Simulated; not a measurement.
# SnPH3F at 2 levels of theory: results, times and hardware

SnPH3F (SMILES F[PH][SnH2]) has 6 atoms, and is taken here as neutral and with spin multiplicity 2. A run at the r²SCAN-D4/def2-SVP level (73 basis functions) needed 7.8 s, on 1 thread of an AMD EPYC (Zen 3). Every run below took under ten seconds.

Neighbour distances: Sn–P 2.57 Å, P–F 1.63 Å, Sn–H 1.77 Å, P–H 1.40 Å. Single points, run with an electronic-structure code. Settings: unrestricted. Hardware for each run: 1 thread of an AMD EPYC (Zen 3).
- r²SCAN-D4 (def2-SVP, 73 functions; no search from other starts; core potential): 7.8 s; energy −657.07935 hartree
- HF (STO-3G, 44 functions): 2.5 s; energy −6399.94180 hartree

No ratio is drawn from the two times, since the runs differ in settings.

The r²SCAN-D4/def2-SVP run was launched with `dft run input.yaml --threads 1 --pin off --max-ram 2610MiB --events-out events.jsonl --progress --plain --runs-dir runs`.

Times are wall-clock times, each measured once on a shared host, where other jobs can slow it. The times of the program are those of a development build of December 2026. Unless noted, its times include a search for a lower state from other starts. Results belong to these settings; their convergence is not shown here.
